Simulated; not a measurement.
# C5H8GeS at 3 levels of theory: results, times and hardware

C5H8GeS (SMILES CS[C]1=CC=[CH][GeH2]1) has 15 atoms, and is taken here as neutral and with spin multiplicity 1. A run at the CCSD(T)/def2-SVP level (160 basis functions) finished in 54 s, on 4 threads of an Arm Neoverse V1. Every run below took under a minute.

Neighbour distances include: Ge–C 1.93 to 1.97 Å, C–S 1.73 to 1.80 Å, C–C 1.35 to 1.47 Å, Ge–H 1.54 Å. Single points, run with an electronic-structure code. Each run used 4 threads of an Arm Neoverse V1.
- MP2 (def2-TZVPP, 357 functions; 19 frozen orbitals): 16 s; energy −2668.16884 hartree, correlation energy −1.24421 hartree
- CCSD(T) (def2-SVP, 160 functions; 19 frozen orbitals): 54 s; energy −2667.43533 hartree, correlation energy −1.12868 hartree

No ratio is drawn from the two times, since the runs differ in settings.

Another geometry was used too. Neighbour distances include: Ge–C 1.94 to 1.97 Å, C–S 1.74 to 1.82 Å, C–C 1.34 to 1.45 Å, Ge–H 1.50 Å. Single point, run with an electronic-structure code. Settings: def2-SVP (160 functions); no search from other starts. r²SCAN-D4 took 2.6 s on 4 threads of an Arm Neoverse V1. Result: energy −2669.81612 hartree.

The CCSD(T)/def2-SVP run was launched with `dft run input.yaml --threads 4 --pin off --max-ram 7830MiB --events-out events.jsonl --progress --plain --runs-dir runs`.

Each time is the wall time of a single run on a host shared with other jobs, which makes it rough. The program was a development build of December 2026, and later builds may differ in speed. Unless noted, its times include a search for a lower state from other starts. The results hold for the settings shown, and need not be converged.
